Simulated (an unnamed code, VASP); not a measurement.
How long does HSE06 take for Cd9F18?

The system is a slab of composition Cd9F18. A run at the HSE06 level (27 atoms, 4×4×1 k mesh) needed 28 s in the unnamed code, on one NVIDIA GB300 GPU and 8 threads of an Arm Neoverse V2.

Cell: 27 atoms, edges of 3.807, 3.807 and 39.420 Å, angles of 90°, 90° and 120°. Single points with forces, populations and analysis of states, run with the unnamed code. Settings: a 4×4×1 k mesh; no spin polarisation. Each run used one NVIDIA GB300 GPU and 8 threads of an Arm Neoverse V2.

Method  Basis        Gap (eV)  Largest force (eV/Å)  Wall time
r²SCAN  PAW, 500 eV  3.86      0.029                 4.3 s
HSE06   PAW, 420 eV  5.26      0.109                 28 s

No cost ratio is given, since the runs differ in settings.

Another structure of this composition: 27 atoms, edges of 3.876, 5.481 and 29.504 Å, angles of 90°. Single point with forces, stress and fields on a grid, computed with VASP 6.6.1. Settings: plane waves to 520 eV with PAW (Cd, F); a 5×4×1 k mesh; no spin polarisation. PBE result: gap 2.71 eV, largest force 0.068 eV/Å.

The HSE06 run was launched with:
    dft run in.yaml --threads 8 --pin off --max-ram 118750MiB --runs-dir r --events-out ev --progress --plain --backend cuda --devices 0,

Times are wall-clock times, each measured once on a shared host, where other jobs can slow it. Other jobs may have used the GPU too. The times of the unnamed code are those of a development build of December 2026. Gaps lie between the cell's highest filled and lowest empty level on the k mesh. The results hold for the settings shown, and need not be converged.
